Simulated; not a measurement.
# CH2F at 2 levels of theory: results, times and hardware

CH2F has 4 atoms, and is taken here with a charge of +1 and with spin multiplicity 3, which need not be its ground state. A run at the CCSD(T)/def2-TZVPP level (90 basis functions) took 9.0 s, on 1 thread of an Arm Neoverse V1.

Neighbour distances: C–F 1.49 Å, F–H 0.97 Å, C–H 1.11 Å. Single point, computed with an electronic-structure code. Settings: def2-TZVPP (90 functions); unrestricted. CCSD(T) (2 frozen orbitals) took 9.0 s on 1 thread of an Arm Neoverse V1. Result: energy −138.40593 hartree, correlation energy −0.37605 hartree.

Another geometry was used too. Neighbour distances: C–F 1.37 Å, F–H 1.00 Å, C–H 1.11 Å. Single point, run with an electronic-structure code. Settings: def2-SVP (38 functions); unrestricted; no search from other starts. r²SCAN-D4 took 1.1 s on 1 thread of an Arm Neoverse V1. Result: energy −138.40161 hartree.

The CCSD(T)/def2-TZVPP run was launched with `dft run input.yaml --threads 1 --pin off --max-ram 2610MiB --events-out events.jsonl --progress --plain --runs-dir runs`.

Each time is the wall time of a single run on a shared host, where other jobs can slow it. The program was a development build of December 2026, and later builds may differ in speed. Unless noted, its times include a search for a lower state from other starts. The results hold for the settings shown, and need not be converged.
